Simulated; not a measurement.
# C4H9BN2S at 3 levels of theory: results, times and hardware

C4H9BN2S (SMILES CSB(N)CCC#N) has 17 atoms, and is taken here as neutral and with spin multiplicity 1. A run at the CCSD(T)/def2-SVP level (161 basis functions) took 53 s, on 4 threads of an Arm Neoverse V1. Every run below took under a minute.

Neighbour distances include: C–S 1.83 Å, B–S 1.82 Å, C–N 1.17 Å, C–C 1.46 to 1.55 Å. Single points, run with an electronic-structure code. Each one ran with 4 threads of an Arm Neoverse V1.

| Method | Basis | Energy (hartree) | Correlation energy (hartree) | Wall time | Notes |
| --- | --- | --- | --- | --- | --- |
| MP2 | def2-TZVPP (385 functions) | −689.37108 | −1.34766 | 13 s | 12 frozen orbitals |
| CCSD(T) | def2-SVP (161 functions) | −688.76310 | −1.20371 | 53 s | 12 frozen orbitals |

No ratio is drawn from the two times, since the runs differ in settings.

Another geometry was used too. Neighbour distances include: C–S 1.82 Å, B–S 1.81 Å, C–N 1.14 Å, C–C 1.44 to 1.54 Å. Single point, computed with an electronic-structure code. Settings: def2-SVP (161 functions); no search from other starts. r²SCAN-D4 took 2.2 s on 4 threads of an Arm Neoverse V1. Result: energy −689.91634 hartree.

The CCSD(T)/def2-SVP run was launched with `dft run input.yaml --threads 4 --pin off --max-ram 7830MiB --events-out events.jsonl --progress --plain --runs-dir runs`.

Times are wall-clock times, each measured once on a host shared with other jobs, which makes it rough. The times of the program are those of a development build of December 2026. Unless noted, its times include a search for a lower state from other starts. The results hold for the settings shown, and need not be converged.
